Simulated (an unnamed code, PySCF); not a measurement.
# What KT3 cost for C7H6N2

C7H6N2 (SMILES N#Cc1ccc(N)cc1) has 15 atoms, and is taken here as neutral and with spin multiplicity 1. A run at the MP2/def2-TZVPP level (363 basis functions) finished in the unnamed code, on 2 threads of an AMD EPYC (Zen 3).

Neighbour distances: C–N 1.15 to 1.37 Å, C–C 1.38 to 1.42 Å, N–H 1.01 Å, C–H 1.08 Å. NMR calculations, run with PySCF 2.14.0 (with in-house routines). Settings: pcSseg-2 (408 functions); density fitting. Each one ran with 2 threads of an AMD EPYC.

| Method | Mean C shielding (ppm) | Mean H shielding (ppm) | HOMO–LUMO gap (eV) | Wall time | Notes |
| --- | --- | --- | --- | --- | --- |
| KT3 | 61.7 | 25.78 | 3.80 | 2.2 min |  |
| B97-2 | 55.2 | 25.61 | 5.28 | 1.8 min |  |
| PBE0 | 53.2 | 25.44 | 5.54 | 1.9 min | also field gradients |
| ωB97X-D | 51.6 | 25.54 | 8.89 | 2.6 min |  |

At the same numerical settings on the same kind of machine, ωB97X-D took about 1.2 times as long as KT3. No ratio to KT3 is drawn for PBE0, since the runs differ in settings.

Another geometry was used too. Neighbour distances: C–N 1.16 to 1.37 Å, C–C 1.39 to 1.43 Å, N–H 1.01 Å, C–H 1.09 Å. Single points, computed with the unnamed code. Each run used 2 threads of an AMD EPYC (Zen 3).

| Method | Basis | Energy (hartree) | Correlation energy (hartree) | Notes |
| --- | --- | --- | --- | --- |
| MP2 | def2-TZVPP (363 functions) | −379.08826 | −1.48158 | 9 frozen orbitals |
| CCSD(T) | def2-SVP (156 functions) | −378.50121 | −1.31516 | 9 frozen orbitals |

Another geometry was used too. Neighbour distances: C–N 1.15 to 1.37 Å, C–C 1.38 to 1.41 Å, N–H 1.01 Å, C–H 1.08 Å. Single point, run with the unnamed code. Settings: def2-SVP (156 functions); no search from other starts. r²SCAN-D4 result: energy −379.35709 hartree, HOMO–LUMO gap 4.07 eV.

The MP2/def2-TZVPP run was launched with `dft run input.yaml --threads 2 --pin off --max-ram 5220MiB --events-out events.jsonl --progress --plain --runs-dir runs`.

Each time is the wall time of a single run on a shared host, where other jobs can slow it. The unnamed code was a development build of December 2026. The results hold for the settings shown, and need not be converged.
